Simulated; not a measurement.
# The cost of calculations on LuC

The system is a crystal of composition LuC. A run at the r²SCAN level (4 atoms, 10×10×8 k mesh) needed 17 s, on 2 threads of an Arm Neoverse V1. Every run below took under a minute.

Cell: 4 atoms, space group P6_3/mmc, edges of 3.594, 3.594 and 5.288 Å, angles of 90°, 90° and 120°, 14.79 Å³ per atom. Single points with forces, stress and populations, computed with an electronic-structure code. Settings: a 10×10×8 k mesh; no spin polarisation. Hardware for each run: 2 threads of an Arm Neoverse V1.
- LDA (plane waves to 420 eV with PAW): 6.3 s; no gap, pressure −9.3 GPa
- PBEsol (plane waves to 420 eV with PAW): 6.6 s; no gap, pressure −5.2 GPa
- r²SCAN (plane waves to 500 eV with PAW; also fields on a grid): 17 s; no gap, pressure −1.4 GPa

No ratio to LDA is drawn for r²SCAN, since the runs differ in settings.

The r²SCAN run was launched with `dft run input.yaml --threads 2 --pin off --max-ram 2662MiB --backend cpu --events-out ev --progress --plain --runs-dir out`.

Each time is the wall time of a single run on a host shared with other jobs, which makes it rough. The times of the program are those of a development build of December 2026. The results hold for the settings shown, and need not be converged.
